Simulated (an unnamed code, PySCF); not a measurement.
C6H6O2 at 4 levels of theory: results, times and hardware

C6H6O2 (SMILES Cc1ccoc(=O)c1) has 14 atoms, and is taken here as neutral and with spin multiplicity 1. A run at the CCSD(T)/def2-SVP level (142 basis functions) needed 28 s in the unnamed code, on 4 threads of an Arm Neoverse V2.

Neighbour distances: C–O 1.20 to 1.43 Å, C–C 1.36 to 1.50 Å, C–H 1.09 to 1.10 Å. Single points, computed with the unnamed code. Each run used 4 threads of an Arm Neoverse V2.

Method   Basis                       Energy (hartree)  Correlation energy (hartree)  Wall time  Notes
MP2      def2-TZVPP (332 functions)  −381.97188        −1.40871                      8.4 s      8 frozen orbitals
CCSD(T)  def2-SVP (142 functions)    −381.36086        −1.23418                      28 s       8 frozen orbitals

No ratio is drawn from the two times, since the runs differ in settings.

Another geometry was used too. Neighbour distances: C–O 1.20 to 1.39 Å, C–C 1.35 to 1.49 Å, C–H 1.08 to 1.09 Å. Single point, run with PySCF 2.14.0 (with in-house routines). Settings: def2-SVP (142 functions); density fitting; PBE0. Result: energy −381.97660 hartree, HOMO–LUMO gap 5.36 eV, dipole 5.14 D.

Neighbour distances: C–O 1.20 to 1.39 Å, C–C 1.35 to 1.49 Å, C–H 1.08 to 1.09 Å. Single point, computed with the unnamed code. Settings: def2-SVP (142 functions); no search from other starts. r²SCAN-D4 took 1.8 s on 4 threads of an Arm Neoverse V2. Result: energy −382.19965 hartree.

The CCSD(T)/def2-SVP run was launched with:
    dft run input.yaml --threads 4 --pin off --max-ram 8700MiB --events-out events.jsonl --progress --plain --runs-dir runs

Times are wall-clock times, each measured once on a shared host, where other jobs can slow it. The unnamed code was a development build of December 2026, and later builds may differ in speed. Unless noted, its times include a search for a lower state from other starts. Results belong to these settings; their convergence is not shown here.
